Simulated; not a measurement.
# C2H6ClGaO at 2 levels of theory: results, times and hardware

C2H6ClGaO (SMILES [CH3][Ga]([Cl])[CH2]O) has 11 atoms, and is taken here as neutral and with spin multiplicity 3, which need not be its ground state. A run at the PBE0/def2-SVPD level (176 basis functions) took 12 s, on 2 threads of an Intel Xeon Platinum 8488C (Sapphire Rapids).

Neighbour distances include: Ga–Cl 2.20 Å, Ga–C 1.95 to 1.98 Å, C–O 1.40 Å, O–H 0.97 Å. Single point, run with an electronic-structure code. Settings: def2-SVPD (176 functions); unrestricted. PBE0 took 12 s on 2 threads of an Intel Xeon Platinum 8488C (Sapphire Rapids). Result: energy −2538.91623 hartree.

Another geometry was used too. Neighbour distances include: Ga–Cl 2.11 Å, Ga–C 2.06 to 2.10 Å, C–O 1.42 Å, O–H 0.97 Å. Single point, run with an electronic-structure code. Settings: def2-SVP (122 functions); unrestricted; no search from other starts. r²SCAN-D4 took 3.9 s on 2 threads of an Intel Xeon Platinum 8488C (Sapphire Rapids). Result: energy −2539.36595 hartree.

The PBE0/def2-SVPD run was launched with `dft run input.yaml --threads 2 --pin off --max-ram 5220MiB --events-out events.jsonl --progress --plain --runs-dir runs`.

Times are wall-clock times, each measured once on a shared host, where other jobs can slow it. The times of the program are those of a development build of December 2026. Unless noted, its times include a search for a lower state from other starts. Results belong to these settings; their convergence is not shown here.
